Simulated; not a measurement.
# What PBE and CCSD(T) cost for In2H6O6

In2H6O6 has 14 atoms, and is taken here as neutral and with spin multiplicity 1. A run at the CCSD(T)/def2-SVP level (166 basis functions) finished in 46 s, on 4 threads of an AMD EPYC 9R45 (Zen 5), building on an earlier run.

Neighbour distances include: In–In 3.36 Å, In–O 2.00 to 2.37 Å, O–O 1.41 to 1.43 Å, In–H 1.69 to 1.70 Å. Single points, run with an electronic-structure code. Settings: no search from other starts; core potential; started from an earlier run. Each run used 4 threads of an AMD EPYC 9R45 (Zen 5).

| Method | Basis | Energy (hartree) | Correlation energy (hartree) | HOMO–LUMO gap (eV) | Dipole (D) | Wall time | Notes |
| --- | --- | --- | --- | --- | --- | --- | --- |
| PBE-D4 | def2-TZVP (322 functions) | −834.91920 | – | 2.77 | – | 1.7 s |  |
| r²SCAN-D4 | def2-TZVP (322 functions) | −835.30080 | – | 3.36 | 2.80 | 3.5 s | also forces |
| HF | def2-TZVP (322 functions) | −831.18432 | – | 12.18 | – | 2.5 s |  |
| LC-ωPBE | def2-TZVP (322 functions) | −835.16109 | – | 10.18 | – | 2.5 s |  |
| PBE0-D4 | def2-TZVP (322 functions) | −834.88681 | – | 5.30 | – | 4.2 s |  |
| ωB97X-V | def2-TZVP (322 functions) | −835.16929 | – | 9.70 | – | 7.5 s |  |
| MP2 | def2-TZVP (322 functions) | −833.21902 | −2.03468 | – | – | 4.8 s | 14 frozen orbitals |
| RPA@PBE | def2-TZVP (322 functions) | −834.05918 | −3.02461 | – | – | 7.0 s | 14 frozen orbitals |
| CCSD(T) | def2-SVP (166 functions) | −832.01910 | −1.41549 | – | – | 46 s | 14 frozen orbitals |

No ratio to PBE-D4/def2-TZVP is drawn for the higher levels, because of different settings or a start from an earlier run.

The CCSD(T)/def2-SVP run was launched with `dft run in.yaml --threads 4 --pin off --events-out ev --progress --plain --max-ram 4787MiB`.

Times are wall-clock times, each measured once on a shared host, where other jobs can slow it. The program was a development build of December 2026, and later builds may differ in speed. Results belong to these settings; their convergence is not shown here.
